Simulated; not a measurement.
# How long does r²SCAN take for GaAlSi2H3?

GaAlSi2H3 has 7 atoms, and is taken here with a charge of +1 and with spin multiplicity 1. A run at the r²SCAN-D4/def2-SVP level (101 basis functions) took 1.6 s, on 1 thread of an AMD EPYC 9R45 (Zen 5). Every run below took under ten seconds.

Neighbour distances: Si–Si 2.38 Å, Al–Si 2.44 to 2.51 Å, Si–H 1.51 Å, Al–H 1.58 Å. No bond of normal length joins AlSi2H2, Ga and H, which come within 1.96 Å. Single points, computed with an electronic-structure code. Each run used 1 thread of an AMD EPYC 9R45 (Zen 5).
- r²SCAN-D4 (def2-SVP, 101 functions; no search from other starts): 1.6 s; energy −2747.13316 hartree, HOMO–LUMO gap 1.59 eV
- HF (STO-3G, 48 functions): 1.1 s; energy −2712.44937 hartree

No cost ratio is given, since the runs differ in settings.

The r²SCAN-D4/def2-SVP run was launched with `dft run input.yaml --threads 1 --pin off --max-ram 2610MiB --events-out events.jsonl --progress --plain --runs-dir runs`.

Each time is the wall time of a single run on a host shared with other jobs, which makes it rough. The times of the program are those of a development build of December 2026. Unless noted, its times include a search for a lower state from other starts. The results hold for the settings shown, and need not be converged.
